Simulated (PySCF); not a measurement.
Timings for C2H6B3NO4: ωB97X-D and PBE0

C2H6B3NO4 (SMILES CC(=O)NB1OBOBO1) has 16 atoms, and is taken here as neutral and with spin multiplicity 1. An NMR calculation at the PBE0/pcSseg-1 level (200 basis functions) took 57 s in PySCF, on 1 thread of an Arm Neoverse N1.

Neighbour distances include: C–O 1.20 Å, C–N 1.39 Å, B–O 1.36 to 1.38 Å, C–C 1.51 Å. NMR calculations, run with PySCF 2.14.0 (with in-house routines). Settings: pcSseg-1 (200 functions); density fitting. Each run used 1 thread of an Arm Neoverse N1.

Method   Mean C shielding (ppm)  Mean H shielding (ppm)  HOMO–LUMO gap (eV)  Wall time  Notes
PBE0     82.7                    27.70                   7.31                57 s       continuum solvent, chloroform
ωB97X-D  84.3                    28.06                   10.98               70 s

No ratio is drawn from the two times, since the runs differ in settings.

Times are wall-clock times, each measured once on a shared host, where other jobs can slow it. Results belong to these settings; their convergence is not shown here.
